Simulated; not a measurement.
# How long does CCSDT(Q) take for CH2Zr?

CH2Zr has 4 atoms, and is taken here as neutral and with spin multiplicity 1. A run at the CCSDT(Q)/def2-TZVPP level (115 basis functions) needed 17 s, on one NVIDIA H100 GPU and 2 threads of an AMD EPYC 7R13 (Zen 3). Every run below took under five minutes.

Neighbour distances: Zr–C 1.96 Å, C–H 1.09 Å. Single points, run with an electronic-structure code. Settings: core potential.

| Method | Basis | Energy (hartree) | Correlation energy (hartree) | Wall time | Hardware | Notes |
| --- | --- | --- | --- | --- | --- | --- |
| PBE | def2-SVP (55 functions) | −86.12831 | – | 32 s | 1 thread, Arm Neoverse V1 | unrestricted |
| r²SCAN | def2-SVP (55 functions) | −86.16237 | – | 76 s | 1 thread, Arm Neoverse V1 | unrestricted |
| HF | def2-SVP (55 functions) | −85.37906 | – | 8.0 s | 1 thread, Arm Neoverse V1 | unrestricted |
| B3LYP | def2-SVP (55 functions) | −86.18823 | – | 15 s | 1 thread, Arm Neoverse V1 | unrestricted |
| HSE06 | def2-SVP (55 functions) | −86.10033 | – | 27 s | 1 thread, Arm Neoverse V1 | unrestricted |
| PBE0 | def2-SVP (55 functions) | −86.10341 | – | 14 s | 1 thread, Arm Neoverse V1 | unrestricted |
| B2PLYP | def2-SVP (55 functions) | −85.95728 | – | 23 s | 1 thread, Arm Neoverse V1 | 5 frozen orbitals; unrestricted |
| RPA@PBE | def2-SVP (55 functions) | −85.74638 | −0.39248 | 49 s | 1 thread, Arm Neoverse V1 | 5 frozen orbitals; unrestricted |
| SC-NEVPT2(8,8) | def2-SVP (55 functions) | −85.59277 | – | 7.5 s | 1 thread, Arm Neoverse V1 | frozen core |
| CCSD(T) | def2-SVP (55 functions) | −85.63186 | −0.26555 | 2.8 s | 1 thread, Arm Neoverse V1 | 5 frozen orbitals |
| CCSD(T) | def2-TZVPP (115 functions) | −85.73604 | −0.31096 | 29 s | 1 thread, AMD EPYC 7R13 (Zen 3) | 5 frozen orbitals; also forces |
| CCSDT(Q) | def2-SVP (55 functions) | −85.63416 | −0.26785 | 22 s | 1 thread, Arm Neoverse V1 | 5 frozen orbitals |
| CCSDT(Q) | def2-TZVPP (115 functions) | −85.73836 | −0.31327 | 17 s | 1 × NVIDIA H100 + 2 threads, AMD EPYC 7R13 (Zen 3) | 5 frozen orbitals |

With matching settings and hardware, CCSD(T)/def2-SVP took about 0.37 times as long as SC-NEVPT2(8,8)/def2-SVP, and CCSDT(Q)/def2-SVP about 2.9 times. A ratio under one can come from fewer iterations or a quieter host. No ratio to SC-NEVPT2(8,8)/def2-SVP is drawn for CCSD(T)/def2-TZVPP or CCSDT(Q)/def2-TZVPP, since the runs differ in hardware and settings. ⟨S²⟩ of the unrestricted determinant reaches 1.12, against 0.00 for a pure spin state. CCSDT(Q)/def2-TZVPP lies 2.32 millihartree below CCSD(T)/def2-TZVPP.

The CCSDT(Q)/def2-TZVPP run was launched with `dft run in.yaml --threads 2 --pin off --events-out ev --progress --plain --max-ram 24576MiB --backend cuda --devices 0, --max-vram 18GiB`.

Times are wall-clock times, each measured once on a shared host, where other jobs can slow it. Other jobs may have used the GPU too. The program was a development build of December 2026, and later builds may differ in speed. Unless noted, its times include a search for a lower state from other starts. The results hold for the settings shown, and need not be converged.
